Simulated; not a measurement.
C3H11GaN2 at 11 levels of theory: results, times and hardware

C3H11GaN2 has 17 atoms, and is taken here as neutral and with spin multiplicity 1. A run at the CCSD(T)/def2-TZVPP level (357 basis functions) finished in 9.0 s, on one NVIDIA H100 GPU and 2 threads of an AMD EPYC 7R13 (Zen 3). Every run below took under ten seconds.

Neighbour distances include: Ga–N 2.16 Å, Ga–C 2.02 Å, C–N 1.45 to 1.51 Å, C–C 1.52 to 1.53 Å. Single points, computed with an electronic-structure code.

Method     Basis                       Energy (hartree)  Correlation energy (hartree)  HOMO–LUMO gap (eV)  Dipole (D)  Wall time  Hardware                                            Notes
BLYP-D4    def2-TZVPP (357 functions)  −2155.36999       –                             5.13                –           1.8 s      1 × NVIDIA H100 + 2 threads, AMD EPYC 7R13 (Zen 3)
revPBE-D4  def2-TZVPP (357 functions)  −2155.21864       –                             5.28                –           1.9 s      1 × NVIDIA H100 + 2 threads, AMD EPYC 7R13 (Zen 3)
B97M-V     def2-TZVPP (357 functions)  −2155.01148       –                             5.69                –           2.7 s      1 × NVIDIA H100 + 2 threads, AMD EPYC 7R13 (Zen 3)
r²SCAN-D4  def2-TZVPP (357 functions)  −2155.24822       –                             5.98                4.14        2.5 s      1 × NVIDIA H100 + 2 threads, AMD EPYC 7R13 (Zen 3)  also forces
BHLYP-D4   def2-TZVPP (357 functions)  −2155.23410       –                             8.99                –           1.8 s      1 × NVIDIA H100 + 2 threads, AMD EPYC 7R13 (Zen 3)
HSE06-D4   def2-TZVPP (357 functions)  −2154.86017       –                             6.47                –           2.1 s      1 × NVIDIA H100 + 2 threads, AMD EPYC 7R13 (Zen 3)
PBE0-D4    def2-TZVPP (357 functions)  −2154.87539       –                             7.23                –           1.8 s      1 × NVIDIA H100 + 2 threads, AMD EPYC 7R13 (Zen 3)
B2PLYP     def2-TZVPP (357 functions)  −2154.81879       –                             –                   –           2.7 s      1 × NVIDIA H100 + 2 threads, AMD EPYC 7R13 (Zen 3)  14 frozen orbitals
MP2        def2-QZVPP (704 functions)  −2153.80027       −1.51288                      –                   –           9.0 s      1 × NVIDIA H100 + 2 threads, AMD EPYC 7R13 (Zen 3)  14 frozen orbitals
RPA@PBE    def2-TZVPP (357 functions)  −2154.10306       −1.94737                      –                   –           2.8 s      1 × NVIDIA H100 + 2 threads, AMD EPYC 7R13 (Zen 3)  14 frozen orbitals
CCSD(T)    6-31G (94 functions)        −2152.49936       −0.77679                      –                   –           8.1 s      2 threads, AMD EPYC 7R13 (Zen 3)                    14 frozen orbitals
CCSD(T)    def2-TZVPP (357 functions)  −2153.53374       −1.29718                      –                   –           9.0 s      1 × NVIDIA H100 + 2 threads, AMD EPYC 7R13 (Zen 3)  14 frozen orbitals

No ratio to BLYP-D4/def2-TZVPP is drawn for the higher levels, because of different hardware or settings or a GPU on a shared host.

The CCSD(T)/def2-TZVPP run was launched with:
    dft run in.yaml --threads 2 --pin off --events-out ev --progress --plain --max-ram 22528MiB --backend cuda --devices 0, --max-vram 18GiB

Times are wall-clock times, each measured once on a shared host, where other jobs can slow it. Other jobs may have used the GPU too. The times of the program are those of a development build of December 2026. Unless noted, its times include a search for a lower state from other starts. Results belong to these settings; their convergence is not shown here.
